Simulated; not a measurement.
CH7FN2Si: results and run times by method

CH7FN2Si (SMILES C[Si](N)(N)F) has 12 atoms, and is taken here as neutral and with spin multiplicity 3, which need not be its ground state. A run at the PBE0/def2-TZVPD level (257 basis functions) finished in 20 s, on 2 threads of an Arm Neoverse V1. Every run below took under a minute.

Neighbour distances include: Si–F 1.64 Å, Si–N 1.71 to 1.72 Å, Si–C 1.86 Å, N–H 1.01 Å. Single point, run with an electronic-structure code. Settings: def2-TZVPD (257 functions); unrestricted. PBE0 took 20 s on 2 threads of an Arm Neoverse V1. Result: energy −540.82175 hartree.

Another geometry was used too. Neighbour distances include: Si–F 1.63 Å, Si–N 1.72 Å, Si–C 1.89 Å, N–H 1.00 to 1.01 Å. Single point, run with an electronic-structure code. Settings: def2-SVP (109 functions); unrestricted; no search from other starts. r²SCAN-D4 took 4.2 s on 2 threads of an Arm Neoverse V1. Result: energy −540.61483 hartree.

The PBE0/def2-TZVPD run was launched with:
    dft run input.yaml --threads 2 --pin off --max-ram 4350MiB --events-out events.jsonl --progress --plain --runs-dir runs

Each time is the wall time of a single run on a shared host, where other jobs can slow it. The program was a development build of December 2026, and later builds may differ in speed. Unless noted, its times include a search for a lower state from other starts. Results belong to these settings; their convergence is not shown here.
